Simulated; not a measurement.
# The cost of calculations on LiMg2Cd

The system is a crystal of composition LiMg2Cd. A relaxation of cell and atoms at the r²SCAN level (4 atoms, 12×12×12 k mesh) finished in 69 s, on 1 thread of an Arm Neoverse V1. Every run below took under five minutes.

Starting cell: 4 atoms, space group Fm-3m, edges of 4.809 Å, angles of 60°, 19.66 Å³ per atom. Relaxations of cell and atoms, computed with an electronic-structure code. Settings: a 12×12×12 k mesh; no spin polarisation.
- PBE (plane waves to 420 eV with PAW): 24 s on 1 thread of an Arm Neoverse V2; relaxed volume 20.24 Å³/atom, no gap
- r²SCAN (plane waves to 500 eV with PAW): 69 s on 1 thread of an Arm Neoverse V1; relaxed volume 19.84 Å³/atom, no gap

No ratio is drawn from the two times, since the runs differ in hardware and settings.

The r²SCAN run was launched with `dft run input.yaml --threads 1 --pin off --max-ram 2560MiB --backend cpu --events-out ev --progress --plain --runs-dir out`.

Each time is the wall time of a single run on a shared host, where other jobs can slow it. The times of the program are those of a development build of December 2026. The results hold for the settings shown, and need not be converged.
